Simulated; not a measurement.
# How long does CCSD(T) take for C2H5Si?

C2H5Si has 8 atoms, and is taken here with a charge of −1 and with spin multiplicity 1. A run at the CCSD(T)/def2-TZVPPD level (207 basis functions) needed 52 s, on 2 threads of an Arm Neoverse V2. Every run below took under a minute.

Neighbour distances: Si–C 1.64 Å, C–H 1.08 to 1.09 Å. No bond of normal length joins CHSi and CH4, which come within 2.72 Å. Single points, run with an electronic-structure code. Settings: def2-TZVPPD (207 functions). Each run used 2 threads of an Arm Neoverse V2.

| Method | Energy (hartree) | Correlation energy (hartree) | HOMO–LUMO gap (eV) | Wall time | Notes |
| --- | --- | --- | --- | --- | --- |
| PBE-D4 | −368.42926 | – | – | 2.4 s |  |
| r²SCAN-D4 | −368.60637 | – | – | 4.1 s |  |
| B3LYP-D4 | −368.72536 | – | – | 3.2 s |  |
| PBE0-D4 | −368.46065 | – | 4.09 | 3.0 s |  |
| ωB97M-V | −368.61443 | – | – | 9.5 s |  |
| CCSD(T) | −368.06780 | −0.54871 | – | 52 s | 7 frozen orbitals |

At the same numerical settings on the same kind of machine, r²SCAN-D4 took about 1.7 times as long as PBE-D4, ωB97M-V about 4.0 times and CCSD(T) about 22 times.

The CCSD(T) run was launched with `dft run in.yaml --threads 2 --pin off --events-out ev --progress --plain --max-ram 4352MiB`.

Each time is the wall time of a single run on a shared host, where other jobs can slow it. The times of the program are those of a development build of December 2026. Unless noted, its times include a search for a lower state from other starts. Results belong to these settings; their convergence is not shown here.
